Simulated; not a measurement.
# The cost of calculations on Ir2O2

Ir2O2 has 4 atoms, and is taken here with a charge of +1 and with spin multiplicity 2. A run at the CCSD(T)/def2-SVP level (92 basis functions) needed 73 s, on 4 threads of an Intel Xeon at 2.5 GHz, building on an earlier run.

Neighbour distances: Ir–Ir 2.28 Å, Ir–O 1.92 Å. Single points, run with an electronic-structure code. Settings: unrestricted; no search from other starts; core potential; started from an earlier run. Each run used 4 threads of an Intel Xeon at 2.5 GHz.

| Method | Basis | Energy (hartree) | Correlation energy (hartree) | Wall time | Notes |
| --- | --- | --- | --- | --- | --- |
| PBE-D4 | def2-TZVP (142 functions) | −358.77241 | – | 15 s | also forces |
| B97M-V | def2-TZVP (142 functions) | −358.70331 | – | 63 s |  |
| r²SCAN-D4 | def2-TZVP (142 functions) | −358.81951 | – | 29 s |  |
| LC-ωPBE | def2-TZVP (142 functions) | −358.66142 | – | 16 s |  |
| PBE0-D4 | def2-TZVP (142 functions) | −358.57797 | – | 20 s |  |
| CCSD(T) | def2-SVP (92 functions) | −357.14998 | −1.13311 | 73 s | 2 frozen orbitals |

No ratio to PBE-D4/def2-TZVP is drawn for the higher levels, since the runs differ in settings. ⟨S²⟩ of the unrestricted determinant reaches 3.14, against 0.75 for a pure spin state. The T1 diagnostic reaches 0.079, so coupled cluster is less dependable here than usual.

The CCSD(T)/def2-SVP run was launched with `dft run in.yaml --threads 4 --pin off --events-out ev --progress --plain --max-ram 3916MiB`.

Times are wall-clock times, each measured once on a host shared with other jobs, which makes it rough. The times of the program are those of a development build of December 2026. Results belong to these settings; their convergence is not shown here.
